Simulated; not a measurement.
# How long does r²SCAN take for CH5BeNaSn?

CH5BeNaSn has 9 atoms, and is taken here as neutral and with spin multiplicity 1. A run at the r²SCAN-D4/def2-SVP level (89 basis functions) took 0.94 s, on 2 threads of an Intel Xeon 6975P-C (Granite Rapids).

Neighbour distances include: Na–Sn 2.94 Å, Sn–C 2.27 Å, Be–Sn 2.92 Å, Na–Be 2.82 Å. Single points, run with an electronic-structure code. Each one ran with 2 threads of an Intel Xeon 6975P-C (Granite Rapids).

| Method | Basis | Energy (hartree) | Wall time | Notes |
| --- | --- | --- | --- | --- |
| r²SCAN-D4 | def2-SVP (89 functions) | −432.32053 | 0.94 s | no search from other starts; core potential |
| HF | STO-3G (51 functions) | −6177.81586 | 0.30 s |  |

No cost ratio is given, since the runs differ in settings.

The r²SCAN-D4/def2-SVP run was launched with `dft run input.yaml --threads 2 --pin off --max-ram 4350MiB --events-out events.jsonl --progress --plain --runs-dir runs`.

Each time is the wall time of a single run on a host shared with other jobs, which makes it rough. The program was a development build of December 2026, and later builds may differ in speed. Unless noted, its times include a search for a lower state from other starts. The results hold for the settings shown, and need not be converged.
